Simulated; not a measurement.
# How long does HSE06 take for K3LiPb4?

The system is a crystal of composition K3LiPb4. A run at the HSE06 level (16 atoms, 2×2×2 k mesh) took 2.0 min, on one NVIDIA H100 GPU and 2 threads of an AMD EPYC 7R13 (Zen 3). Every run below took under five minutes.

Cell: 16 atoms, space group Cmcm, edges of 8.740, 8.740 and 10.412 Å, angles of 90°, 90° and 132.3°, 36.78 Å³ per atom. Single points with forces, stress and bands on a path, computed with an electronic-structure code. Settings: no spin polarisation. Each run used one NVIDIA H100 GPU and 2 threads of an AMD EPYC 7R13 (Zen 3).
- PBE (plane waves to 420 eV with PAW; 4×4×4 mesh; also fields on a grid): 8.3 s; gap 0.10 eV, pressure 0.8 GPa, largest force 0.302 eV/Å
- r²SCAN (plane waves to 500 eV with PAW; 4×4×4 mesh): 10 s; gap 0.42 eV, pressure 0.0 GPa, largest force 0.013 eV/Å
- HSE06 (plane waves to 420 eV with PAW; 2×2×2 mesh): 2.0 min; gap 0.55 eV, pressure 0.3 GPa, largest force 0.332 eV/Å

No ratio to PBE is drawn for r²SCAN or HSE06, since the runs differ in settings.

Starting cell: 16 atoms, space group Cmcm, edges of 8.861, 8.861 and 10.564 Å, angles of 90°, 90° and 132.8°, 38.05 Å³ per atom. Relaxation of cell and atoms, run with an electronic-structure code. Settings: plane waves to 500 eV with PAW; a 4×4×2 k mesh; no spin polarisation. r²SCAN took 26 s on one NVIDIA H100 GPU and 2 threads of an AMD EPYC 7R13 (Zen 3). Result: relaxed volume 36.78 Å³/atom, gap 0.51 eV.

Each time is the wall time of a single run on a shared host, where other jobs can slow it. Other jobs may have used the GPU too. The times of the program are those of a development build of December 2026. Gaps are read on the k mesh, which can miss the band edges. Results belong to these settings; their convergence is not shown here.
